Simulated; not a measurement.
# Timings for B4P4: PBE, CCSD(T) and more

B4P4 has 8 atoms, and is taken here with a charge of −1 and with spin multiplicity 2. A run at the CCSD(T)/def2-SVPD level (176 basis functions) needed 4.6 min, on 4 threads of an Arm Neoverse N1, building on an earlier run.

Neighbour distances: P–P 2.09 Å, B–P 1.80 to 2.00 Å, B–B 1.60 to 1.98 Å. Single points, run with an electronic-structure code. Settings: unrestricted; no search from other starts; started from an earlier run. Each run used 4 threads of an Arm Neoverse N1.
- PBE-D4 (def2-TZVPD, 320 functions; also forces): 22 s; energy −1464.18267 hartree
- r²SCAN-D4 (def2-TZVPD, 320 functions): 95 s; energy −1464.77356 hartree
- PBE0-D4 (def2-TZVPD, 320 functions): 2.5 min; energy −1464.29612 hartree
- B2PLYP (def2-TZVPD, 320 functions; 24 frozen orbitals): 2.7 min; energy −1464.32392 hartree
- CCSD(T) (def2-SVPD, 176 functions; 24 frozen orbitals): 4.6 min; energy −1462.09621 hartree, correlation energy −0.91418 hartree

No ratio to PBE-D4/def2-TZVPD is drawn for the higher levels, since the runs differ in settings. ⟨S²⟩ of the unrestricted determinant reaches 1.34, against 0.75 for a pure spin state. The T1 diagnostic reaches 0.052, so coupled cluster is less dependable here than usual.

The CCSD(T)/def2-SVPD run was launched with `dft run in.yaml --threads 4 --pin off --events-out ev --progress --plain --max-ram 4787MiB`.

Each time is the wall time of a single run on a shared host, where other jobs can slow it. The times of the program are those of a development build of December 2026. The results hold for the settings shown, and need not be converged.
